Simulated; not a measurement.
# What PBE and HSE06 cost for Ti3SiO8

The system is a crystal of composition Ti3SiO8. A run at the HSE06 level (12 atoms, 4×4×2 k mesh) took 1.8 min, on one NVIDIA H100 GPU and 2 threads of an AMD EPYC 7R13 (Zen 3).

Cell: 12 atoms, space group Cm, edges of 5.382, 5.382 and 7.363 Å, angles of 110°, 110° and 40.4°, 10.71 Å³ per atom. Single points with forces, stress and bands on a path, run with an electronic-structure code. Settings: no spin polarisation. Each one ran with one NVIDIA H100 GPU and 2 threads of an AMD EPYC 7R13 (Zen 3).

| Method | Basis | k mesh | Gap (eV) | Pressure (GPa) | Largest force (eV/Å) | Wall time | Notes |
| --- | --- | --- | --- | --- | --- | --- | --- |
| PBE | PAW, 420 eV | 8×8×4 | 2.11 | 5.5 | 0.155 | 29 s |  |
| r²SCAN | PAW, 500 eV | 8×8×4 | 2.46 | 0.0 | 0.002 | 32 s |  |
| HSE06 | PAW, 420 eV | 4×4×2 | 3.62 | −2.4 | 0.282 | 1.8 min |  |
| PBE0 | PAW, 420 eV | 4×4×2 | 4.38 | −2.5 | 0.287 | 55 s | also fields on a grid |

No ratio to PBE is drawn for r²SCAN, HSE06 or PBE0, since the runs differ in settings.

Starting cell: 12 atoms, space group Cm, edges of 5.443, 5.443 and 7.413 Å, angles of 110°, 110° and 40.2°, 11.00 Å³ per atom. Relaxation of cell and atoms, computed with an electronic-structure code. Settings: plane waves to 500 eV with PAW; a 6×6×4 k mesh; no spin polarisation. r²SCAN took 55 s on one NVIDIA H100 GPU and 2 threads of an AMD EPYC 7R13 (Zen 3). Result: relaxed volume 10.71 Å³/atom, gap 2.47 eV.

Times are wall-clock times, each measured once on a host shared with other jobs, which makes it rough. Other jobs may have used the GPU too. The program was a development build of December 2026, and later builds may differ in speed. Gaps are read on the k mesh, which can miss the band edges. Results belong to these settings; their convergence is not shown here.
